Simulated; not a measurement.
# What PBE and CCSD(T) cost for Rb2F2

Rb2F2 has 4 atoms, and is taken here as neutral and with spin multiplicity 5, which need not be its ground state. A run at the CCSD(T)/def2-TZVPP level (142 basis functions) finished in 25 s, on 4 threads of an Arm Neoverse V2, building on an earlier run. Every run below took under a minute.

No bond of normal length joins Rb, Rb, F and F, which come within 4.27 Å. Single points, computed with an electronic-structure code. Settings: unrestricted; no search from other starts. Each run used 4 threads of an Arm Neoverse V2.

| Method | Basis | Energy (hartree) | Correlation energy (hartree) | Wall time | Notes |
| --- | --- | --- | --- | --- | --- |
| BLYP-D4 | def2-TZVP (128 functions) | −247.64141 | – | 4.7 s | core potential; started from an earlier run |
| PBE-D4 | def2-TZVP (128 functions) | −247.51419 | – | 3.9 s | core potential; started from an earlier run |
| r²SCAN-D4 | def2-TZVP (128 functions) | −247.65147 | – | 11 s | core potential; started from an earlier run |
| HF | STO-3G (54 functions) | −6011.18188 | – | 0.55 s |  |
| CAM-B3LYP-D4 | def2-TZVP (128 functions) | −247.62223 | – | 6.0 s | core potential; started from an earlier run |
| LC-ωPBE | def2-TZVP (128 functions) | −247.64161 | – | 6.0 s | core potential; started from an earlier run |
| r²SCAN0-D4 | def2-TZVP (128 functions) | −247.61094 | – | 9.5 s | core potential; started from an earlier run |
| PBE-QIDH | def2-TZVP (128 functions) | −247.36011 | – | 9.5 s | 2 frozen orbitals; core potential; started from an earlier run |
| MP2 | def2-TZVP (128 functions) | −246.96114 | −0.53720 | 1.5 s | 2 frozen orbitals; core potential; started from an earlier run |
| RPA@PBE | def2-TZVP (128 functions) | −247.31362 | −0.91145 | 8.5 s | 2 frozen orbitals; core potential; started from an earlier run |
| CCSD(T) | def2-TZVPP (142 functions) | −247.07069 | −0.64675 | 25 s | 2 frozen orbitals; core potential; started from an earlier run |

No ratio to PBE-D4/def2-TZVP is drawn for the higher levels, because of different settings or a start from an earlier run.

The CCSD(T)/def2-TZVPP run was launched with `dft run in.yaml --threads 4 --pin off --events-out ev --progress --plain --max-ram 3916MiB`.

Each time is the wall time of a single run on a shared host, where other jobs can slow it. The program was a development build of December 2026, and later builds may differ in speed. The results hold for the settings shown, and need not be converged.
